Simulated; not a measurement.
# C3H7BO2 at 3 levels of theory: results, times and hardware

C3H7BO2 (SMILES BC1(OC)CO1) has 13 atoms, and is taken here as neutral and with spin multiplicity 1. A run at the CCSD(T)/def2-SVP level (119 basis functions) finished in 40 s, on 2 threads of an Intel Xeon at 2.5 GHz (Skylake/Cascade Lake). Every run below took under a minute.

Neighbour distances include: C–O 1.39 to 1.42 Å, C–C 1.51 Å, B–C 1.55 Å, C–H 1.10 to 1.11 Å. Single points, run with an electronic-structure code. Each one ran with 2 threads of an Intel Xeon at 2.5 GHz (Skylake/Cascade Lake).

| Method | Basis | Energy (hartree) | Correlation energy (hartree) | Wall time | Notes |
| --- | --- | --- | --- | --- | --- |
| MP2 | def2-TZVPP (284 functions) | −293.18436 | −1.07078 | 26 s | 6 frozen orbitals |
| CCSD(T) | def2-SVP (119 functions) | −292.71112 | −0.93958 | 40 s | 6 frozen orbitals |

No ratio is drawn from the two times, since the runs differ in settings.

Another geometry was used too. Neighbour distances include: C–O 1.38 to 1.41 Å, C–C 1.50 Å, B–C 1.56 Å, C–H 1.08 to 1.10 Å. Single point, run with an electronic-structure code. Settings: def2-SVP (119 functions); no search from other starts. r²SCAN-D4 took 5.1 s on 2 threads of an Intel Xeon at 2.5 GHz (Skylake/Cascade Lake). Result: energy −293.34610 hartree, HOMO–LUMO gap 3.69 eV.

The CCSD(T)/def2-SVP run was launched with `dft run input.yaml --threads 2 --pin off --max-ram 5220MiB --events-out events.jsonl --progress --plain --runs-dir runs`.

Times are wall-clock times, each measured once on a shared host, where other jobs can slow it. The program was a development build of December 2026, and later builds may differ in speed. Unless noted, its times include a search for a lower state from other starts. Results belong to these settings; their convergence is not shown here.
